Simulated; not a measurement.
# What PBE0 and CCSD(T) cost for CH3BLi2

CH3BLi2 has 7 atoms, and is taken here as neutral and with spin multiplicity 1. A run at the CCSD(T)/def2-TZVPP level (142 basis functions) needed 11 s, on 2 threads of an Arm Neoverse V2.

Neighbour distances include: B–C 1.33 Å, Li–C 2.14 to 2.19 Å, Li–B 2.59 Å, Li–Li 2.38 Å. Single points, run with an electronic-structure code. Hardware for each run: 2 threads of an Arm Neoverse V2.
- PBE0 (def2-TZVPD, 135 functions; also forces): 1.9 s; energy −79.66047 hartree, HOMO–LUMO gap 5.60 eV, dipole 1.24 D
- CCSD(T) (def2-TZVPP, 142 functions; 2 frozen orbitals): 11 s; energy −79.60073 hartree, correlation energy −0.41818 hartree

No ratio is drawn from the two times, since the runs differ in settings.

The CCSD(T)/def2-TZVPP run was launched with `dft run input.yaml --threads 2 --pin off --max-ram 4350MiB --events-out events.jsonl --progress --plain --runs-dir runs`.

Each time is the wall time of a single run on a shared host, where other jobs can slow it. The program was a development build of December 2026, and later builds may differ in speed. Unless noted, its times include a search for a lower state from other starts. The results hold for the settings shown, and need not be converged.
